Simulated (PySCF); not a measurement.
# How long does B3LYP take for C5H7GeNSe?

C5H7GeNSe (SMILES N#CC1C=C[CH2][GeH2][Se]1) has 15 atoms, and is taken here as neutral and with spin multiplicity 1. A run at the B3LYP/def2-SVP level (183 basis functions) needed 15 s in PySCF, on 1 thread of an Arm Neoverse V1. Every run below took under a minute.

Neighbour distances include: Ge–Se 2.33 Å, C–Se 2.08 Å, Ge–C 2.02 Å, C–N 1.14 Å. NMR calculation, computed with PySCF 2.14.0 (with in-house routines). Settings: 6-31G* (162 functions); density fitting. ωB97X-D took 39 s on 1 thread of an Arm Neoverse V1. Result: mean C shielding 116.6 ppm, mean H shielding 28.33 ppm, HOMO–LUMO gap 8.88 eV.

The geometry is the same as above. Single point, run with PySCF 2.14.0 (with in-house routines). Settings: def2-SVP (183 functions); density fitting. B3LYP took 15 s on 1 thread of an Arm Neoverse V1. Result: energy −4727.37043 hartree, HOMO–LUMO gap 4.87 eV, dipole 4.94 D.

Times are wall-clock times, each measured once on a shared host, where other jobs can slow it. The results hold for the settings shown, and need not be converged.
